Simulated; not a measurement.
# The cost of calculations on BeBSiH2OF

BeBSiH2OF has 7 atoms, and is taken here as neutral and with spin multiplicity 1. A run at the r²SCAN-D4/def2-SVP level (79 basis functions) needed 1.2 s, on 2 threads of an Arm Neoverse V1.

Neighbour distances include: Si–O 1.62 Å, B–Si 1.86 Å, B–F 1.32 Å, Be–O 1.41 Å. Single points, run with an electronic-structure code. Each one ran with 2 threads of an Arm Neoverse V1.
- r²SCAN-D4 (def2-SVP, 79 functions; no search from other starts): 1.2 s; energy −504.98491 hartree
- HF (STO-3G, 31 functions): 0.18 s; energy −497.47194 hartree

No ratio is drawn from the two times, since the runs differ in settings.

The r²SCAN-D4/def2-SVP run was launched with `dft run input.yaml --threads 2 --pin off --max-ram 4350MiB --events-out events.jsonl --progress --plain --runs-dir runs`.

Times are wall-clock times, each measured once on a host shared with other jobs, which makes it rough. The times of the program are those of a development build of December 2026. Unless noted, its times include a search for a lower state from other starts. The results hold for the settings shown, and need not be converged.
